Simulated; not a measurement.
# Timings for WGa47O72: PBEsol and HSE06

The system is a supercell of composition WGa47O72 with a charge of −1 per cell. A run at the HSE06 level (120 atoms, 1×1×1 shifted k mesh) finished in 70 s, on one NVIDIA GB200 GPU and 8 threads of an Arm Neoverse V2. Every run below took under five minutes.

Cell: 120 atoms, edges of 12.277, 9.142 and 11.621 Å, angles of 90°, 103.7° and 90°, 10.56 Å³ per atom. Single point with forces, populations and analysis of states, run with an electronic-structure code. Settings: plane waves to 420 eV with PAW; a 1×1×1 shifted k mesh; no spin polarisation; symmetry off. HSE06 took 70 s on one NVIDIA GB200 GPU and 8 threads of an Arm Neoverse V2. Result: gap 0.45 eV, largest force 0.449 eV/Å.

At one k point in this cell, the results of HSE06 may be off.

Starting cell: 120 atoms, edges of 12.277, 9.142 and 11.621 Å, angles of 90°, 103.7° and 90°, 10.56 Å³ per atom. Its atoms' positions may differ from those above. Relaxation of the atoms, run with an electronic-structure code. Further output: populations. Settings: plane waves to 420 eV with PAW; a 1×1×1 shifted k mesh; no spin polarisation; symmetry off. PBEsol took 12 s on one NVIDIA GB200 GPU and 8 threads of an Arm Neoverse V2. Result: gap 0.07 eV.

The HSE06 run was launched with `dft run in.yaml --threads 8 --pin off --max-ram 118750MiB --runs-dir r --events-out ev --progress --plain --backend cuda --devices 0, --max-vram 170GiB`.

Times are wall-clock times, each measured once on a host shared with other jobs, which makes it rough. Other jobs may have used the GPU too. The times of the program are those of a development build of December 2026. Gaps lie between the cell's highest filled and lowest empty level on the k mesh. The results hold for the settings shown, and need not be converged.
